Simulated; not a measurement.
# How long does r²SCAN take for C2H4NaSn?

C2H4NaSn (SMILES [Na][Sn]1[CH2][CH2]1) has 8 atoms, and is taken here as neutral and with spin multiplicity 2. A run at the r²SCAN-D4/def2-SVP level (89 basis functions) needed 4.2 s, on 2 threads of an Arm Neoverse V1. Every run below took under ten seconds.

Neighbour distances: Na–Sn 2.97 Å, Sn–C 2.22 Å, C–C 1.49 Å, C–H 1.08 to 1.09 Å. Single points, run with an electronic-structure code. Settings: unrestricted. Hardware for each run: 2 threads of an Arm Neoverse V1.
- r²SCAN-D4 (def2-SVP, 89 functions; no search from other starts; core potential): 4.2 s; energy −455.04433 hartree
- HF (STO-3G, 50 functions): 0.77 s; energy −6200.19462 hartree

No ratio is drawn from the two times, since the runs differ in settings.

The r²SCAN-D4/def2-SVP run was launched with `dft run input.yaml --threads 2 --pin off --max-ram 4350MiB --events-out events.jsonl --progress --plain --runs-dir runs`.

Each time is the wall time of a single run on a shared host, where other jobs can slow it. The times of the program are those of a development build of December 2026. Unless noted, its times include a search for a lower state from other starts. Results belong to these settings; their convergence is not shown here.
